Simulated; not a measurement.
# Hg2S2 at 9 levels of theory: results, times and hardware

Hg2S2 has 4 atoms, and is taken here as neutral and with spin multiplicity 5, which need not be its ground state. A run at the RPA@PBE/def2-TZVP level (160 basis functions) needed 5.5 s, on 4 threads of an Arm Neoverse V2, building on an earlier run. Every run below took under a minute.

Neighbour distances: Hg–S 2.70 Å. Single points, computed with an electronic-structure code. Settings: def2-TZVP (160 functions); unrestricted; no search from other starts; core potential; started from an earlier run. Each one ran with 4 threads of an Arm Neoverse V2.

| Method | Energy (hartree) | Correlation energy (hartree) | Wall time | Notes |
| --- | --- | --- | --- | --- |
| LDA | −1100.14971 | – | 1.6 s |  |
| PBE-D4 | −1103.06223 | – | 3.2 s |  |
| B97M-V | −1103.08353 | – | 36 s |  |
| r²SCAN-D4 | −1103.40240 | – | 10 s |  |
| PBE0-D4 | −1103.02768 | – | 35 s |  |
| r²SCANh-D4 | −1103.34655 | – | 26 s |  |
| ωB97X-V | −1103.09171 | – | 35 s |  |
| PBE-QIDH | −1102.46616 | – | 8.5 s | 10 frozen orbitals |
| RPA@PBE | −1101.66060 | −1.69198 | 5.5 s | 10 frozen orbitals |

No ratio to PBE-D4 is drawn for the higher levels, because of a start from an earlier run.

The RPA@PBE run was launched with `dft run in.yaml --threads 4 --pin off --events-out ev --progress --plain --max-ram 3916MiB`.

Times are wall-clock times, each measured once on a shared host, where other jobs can slow it. The times of the program are those of a development build of December 2026. The results hold for the settings shown, and need not be converged.
